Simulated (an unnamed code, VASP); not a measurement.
# What PBEsol and HSE06 cost for B17SiO27

The system is a supercell of composition B17SiO27 with a charge of −1 per cell. A run at the HSE06 level (45 atoms, 1×1×1 shifted k mesh) took 22 s in the unnamed code, on 8 threads of an Arm Neoverse V1, building on an earlier run.

Cell: 45 atoms, edges of 7.531, 7.531 and 8.366 Å, angles of 90°, 90° and 120°, 9.13 Å³ per atom. Single points with forces, computed with the unnamed code. Settings: a 1×1×1 shifted k mesh; no spin polarisation. Each one ran with 8 threads of an Arm Neoverse V1.

| Method | Basis | Gap (eV) | Largest force (eV/Å) | Wall time | Notes |
| --- | --- | --- | --- | --- | --- |
| PBEsol | PAW (an earlier set), 420 eV | 4.40 | 0.018 | 2.0 s | started from an earlier run; also populations and analysis of states |
| r²SCAN | PAW (an earlier set), 500 eV | 5.24 | 0.358 | 4.7 s |  |
| HSE06 | PAW (an earlier set), 420 eV | 6.17 | 0.399 | 22 s | started from an earlier run; also populations and analysis of states |

No ratio to PBEsol is drawn for r²SCAN or HSE06, because of different settings or a start from an earlier run. The gap is 1.77 eV wider with HSE06 than with PBEsol.

The cell is the same as above. Single points with forces and stress, run with VASP 6.6.1. Settings: a 1×1×1 shifted k mesh; no spin polarisation; symmetry off. Each run used one NVIDIA H100 GPU and 1 MPI rank on an AMD EPYC 7R13 (Zen 3).

| Method | Basis | Largest force (eV/Å) |
| --- | --- | --- |
| LDA | PAW (B, O, Si), 520 eV | 0.305 |
| r²SCAN | PAW (B, O, Si), 580 eV | 0.343 |

The HSE06 run was launched with `dft run input.yaml --threads 8 --pin off --max-ram 19783MiB --backend cpu --events-out ev --progress --plain --runs-dir out`.

Each time is the wall time of a single run on a host shared with other jobs, which makes it rough. The times of the unnamed code are those of a development build of December 2026. Gaps lie between the cell's highest filled and lowest empty level on the k mesh. The 1×1×1 mesh is coarse, and a denser one would cost more. The results hold for the settings shown, and need not be converged.
